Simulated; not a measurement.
# Timings for C30H22O10S5: PBE and PBE0

C30H22O10S5 (SMILES c1sc(-c2sc(-c3sc(-c4sc(-c5scc6c5OCCO6)c5c4OCCO5)c4c3OCCO4)c3c2OCCO3)c2c1OCCO2) has 67 atoms, and is taken here as neutral and with spin multiplicity 3, which need not be its ground state. A run at the PBE0-D4/def2-SVP level (760 basis functions) took 29 s, on one NVIDIA H100 GPU and 4 threads of an AMD EPYC 7R13 (Zen 3). Every run below took under a minute.

Neighbour distances: C–S 1.73 to 1.75 Å, C–O 1.36 to 1.43 Å, C–C 1.38 to 1.52 Å, C–H 1.09 to 1.11 Å. Single points, computed with an electronic-structure code. Settings: def2-SVP (760 functions); unrestricted; no search from other starts; density fitting. Hardware for each run: one NVIDIA H100 GPU and 4 threads of an AMD EPYC 7R13 (Zen 3).
- PBE-D4 (started from an earlier run): 15 s; energy −3894.53565 hartree
- PBE0-D4: 29 s; energy −3894.73313 hartree

No ratio is drawn from the two times, since the runs differ in settings.

The PBE0-D4 run was launched with `dft run in.yaml --threads 4 --pin off --events-out ev --progress --plain --max-ram 66560MiB --backend cuda --devices 0, --max-vram 37GiB`.

Each time is the wall time of a single run on a shared host, where other jobs can slow it. Other jobs may have used the GPU too. The program was a development build of December 2026, and later builds may differ in speed. Results belong to these settings; their convergence is not shown here.
